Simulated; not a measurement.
# What HF and r²SCAN cost for InAlSiH3O

InAlSiH3O has 7 atoms, and is taken here as neutral and with spin multiplicity 2. A run at the r²SCAN-D4/def2-SVP level (91 basis functions) needed 3.9 s, on 2 threads of an Arm Neoverse V2.

Neighbour distances include: In–Si 2.70 Å, In–Al 3.12 Å, In–O 2.50 Å, Si–O 1.75 Å. Single points, run with an electronic-structure code. Settings: unrestricted. Each one ran with 2 threads of an Arm Neoverse V2.

| Method | Basis | Energy (hartree) | Wall time | Notes |
| --- | --- | --- | --- | --- |
| r²SCAN-D4 | def2-SVP (91 functions) | −798.86812 | 3.9 s | no search from other starts; core potential |
| HF | STO-3G (53 functions) | −6283.03990 | 2.4 s |  |

No cost ratio is given, since the runs differ in settings.

The r²SCAN-D4/def2-SVP run was launched with `dft run input.yaml --threads 2 --pin off --max-ram 4350MiB --events-out events.jsonl --progress --plain --runs-dir runs`.

Each time is the wall time of a single run on a host shared with other jobs, which makes it rough. The program was a development build of December 2026, and later builds may differ in speed. Unless noted, its times include a search for a lower state from other starts. The results hold for the settings shown, and need not be converged.
